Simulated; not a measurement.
# Hf31HO64 at 3 levels of theory: results, times and hardware

The system is a supercell of composition Hf31HO64 with a charge of −1 per cell. A run at the HSE06 level (96 atoms, 1×1×1 shifted k mesh) needed 1.9 min, on one NVIDIA GB300 GPU and 8 threads of an Arm Neoverse V2.

Cell: 96 atoms, edges of 10.323, 10.425 and 10.705 Å, angles of 90°, 99.7° and 90°, 11.83 Å³ per atom. Single points with forces, run with an electronic-structure code. Settings: a 1×1×1 k mesh; spin-polarised; total moment held. Hardware for each run: one NVIDIA H100 GPU and 4 threads of an AMD EPYC 7R13 (Zen 3).

| Method | Basis | Gap (eV) | Largest force (eV/Å) | Net moment (μB) | Wall time | Notes |
| --- | --- | --- | --- | --- | --- | --- |
| PBE | PAW (an earlier set), 420 eV | 0.11 | 0.008 | 2.00 | 5.6 s | started from an earlier run |
| r²SCAN | PAW (an earlier set), 500 eV | 0.13 | 0.426 | 2.00 | 17 s |  |

No cost ratio is given, since the runs differ in settings.

Another structure of this composition: 96 atoms, edges of 10.457, 10.035 and 10.083 Å, angles of 90°, 11.02 Å³ per atom. Single point with forces, populations and analysis of states, computed with an electronic-structure code. Settings: plane waves to 420 eV with PAW; a 1×1×1 shifted k mesh; no spin polarisation; symmetry off. HSE06 took 1.9 min on one NVIDIA GB300 GPU and 8 threads of an Arm Neoverse V2. Result: gap 0.28 eV, largest force 0.775 eV/Å.

At one k point in this cell, the results of HSE06 may be off. The forces show that the atoms are well away from equilibrium.

The HSE06 run was launched with `dft run in.yaml --threads 8 --pin off --max-ram 118750MiB --runs-dir r --events-out ev --progress --plain --backend cuda --devices 0,`.

Each time is the wall time of a single run on a shared host, where other jobs can slow it. Other jobs may have used the GPU too. The program was a development build of December 2026, and later builds may differ in speed. With spin, its times can include a search for a lower state. Gaps lie between the cell's highest filled and lowest empty level on the k mesh. Results belong to these settings; their convergence is not shown here.
